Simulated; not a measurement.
# How long does PBE0 take for C2H8F2Si2?

C2H8F2Si2 (SMILES C[SiH](F)C[SiH2]F) has 14 atoms, and is taken here as neutral and with spin multiplicity 3, which need not be its ground state. A run at the PBE0/def2-SVPD level (198 basis functions) took 27 s, on 4 threads of an Arm Neoverse V1.

Neighbour distances: Si–F 1.64 Å, Si–C 1.86 to 1.88 Å, Si–H 1.49 Å, C–H 1.10 to 1.11 Å. Single point, run with an electronic-structure code. Settings: def2-SVPD (198 functions); unrestricted. PBE0 took 27 s on 4 threads of an Arm Neoverse V1. Result: energy −858.66800 hartree.

Another geometry was used too. Neighbour distances: Si–F 1.61 to 1.62 Å, Si–C 1.89 to 1.90 Å, Si–H 1.46 Å, C–H 1.09 Å. Single point, run with an electronic-structure code. Settings: def2-SVP (132 functions); unrestricted; no search from other starts. r²SCAN-D4 took 4.2 s on 4 threads of an Arm Neoverse V1. Result: energy −858.99423 hartree.

The PBE0/def2-SVPD run was launched with `dft run input.yaml --threads 4 --pin off --max-ram 7830MiB --events-out events.jsonl --progress --plain --runs-dir runs`.

Each time is the wall time of a single run on a host shared with other jobs, which makes it rough. The times of the program are those of a development build of December 2026. Unless noted, its times include a search for a lower state from other starts. The results hold for the settings shown, and need not be converged.
